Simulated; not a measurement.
# The cost of calculations on C4H6F4

C4H6F4 has 14 atoms, and is taken here with a charge of +1 and with spin multiplicity 2. A run at the CCSD(T)/def2-TZVPP level (332 basis functions) took 2.8 min, on one NVIDIA H100 GPU and 2 threads of an AMD EPYC 7R13 (Zen 3). Every run below took under five minutes.

Neighbour distances: C–F 1.36 Å, C–C 1.50 to 1.52 Å, C–H 1.09 Å. Single points, computed with an electronic-structure code. Settings: unrestricted. Each run used one NVIDIA H100 GPU and 2 threads of an AMD EPYC 7R13 (Zen 3).

| Method | Basis | Energy (hartree) | Correlation energy (hartree) | Wall time | Notes |
| --- | --- | --- | --- | --- | --- |
| PBE-D4 | def2-TZVPP (332 functions) | −554.69020 | – | 10 s |  |
| r²SCAN-D4 | def2-TZVPP (332 functions) | −555.00237 | – | 14 s |  |
| B3LYP-D4 | def2-TZVPP (332 functions) | −555.25409 | – | 16 s |  |
| PBE0-D4 | def2-TZVPP (332 functions) | −554.67776 | – | 13 s |  |
| ωB97M-V | def2-TZVPP (332 functions) | −555.05484 | – | 32 s |  |
| B2PLYP | def2-TZVPP (332 functions) | −554.87147 | – | 15 s | 8 frozen orbitals |
| MP2 | def2-QZVPP (636 functions) | −554.33621 | −1.79302 | 23 s | 8 frozen orbitals |
| CCSD(T) | def2-TZVPP (332 functions) | −554.27263 | −1.75354 | 2.8 min | 8 frozen orbitals |

No ratio to PBE-D4/def2-TZVPP is drawn for the higher levels, because of different settings or searches for a lower state.

The CCSD(T)/def2-TZVPP run was launched with `dft run in.yaml --threads 2 --pin off --events-out ev --progress --plain --max-ram 32768MiB --backend cuda --devices 0, --max-vram 18GiB`.

Each time is the wall time of a single run on a shared host, where other jobs can slow it. Other jobs may have used the GPU too. The program was a development build of December 2026, and later builds may differ in speed. Unless noted, its times include a search for a lower state from other starts. Results belong to these settings; their convergence is not shown here.
